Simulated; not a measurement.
# C3H2LiNa: results and run times by method

C3H2LiNa has 7 atoms, and is taken here as neutral and with spin multiplicity 1. A run at the r²SCAN-D4/def2-SVP level (76 basis functions) needed 2.7 s, on 2 threads of an Intel Xeon at 2.5 GHz (Skylake/Cascade Lake). Every run below took under ten seconds.

Neighbour distances include: Na–C 2.56 Å, Na–Li 2.76 Å, C–C 1.22 to 1.38 Å, Li–C 1.93 to 2.48 Å. Single points, run with an electronic-structure code. Each run used 2 threads of an Intel Xeon at 2.5 GHz (Skylake/Cascade Lake).
- r²SCAN-D4 (def2-SVP, 76 functions; no search from other starts): 2.7 s; energy −284.94412 hartree
- HF (STO-3G, 31 functions): 0.41 s; energy −280.38952 hartree

No ratio is drawn from the two times, since the runs differ in settings.

The r²SCAN-D4/def2-SVP run was launched with `dft run input.yaml --threads 2 --pin off --max-ram 4350MiB --events-out events.jsonl --progress --plain --runs-dir runs`.

Each time is the wall time of a single run on a shared host, where other jobs can slow it. The times of the program are those of a development build of December 2026. Unless noted, its times include a search for a lower state from other starts. Results belong to these settings; their convergence is not shown here.
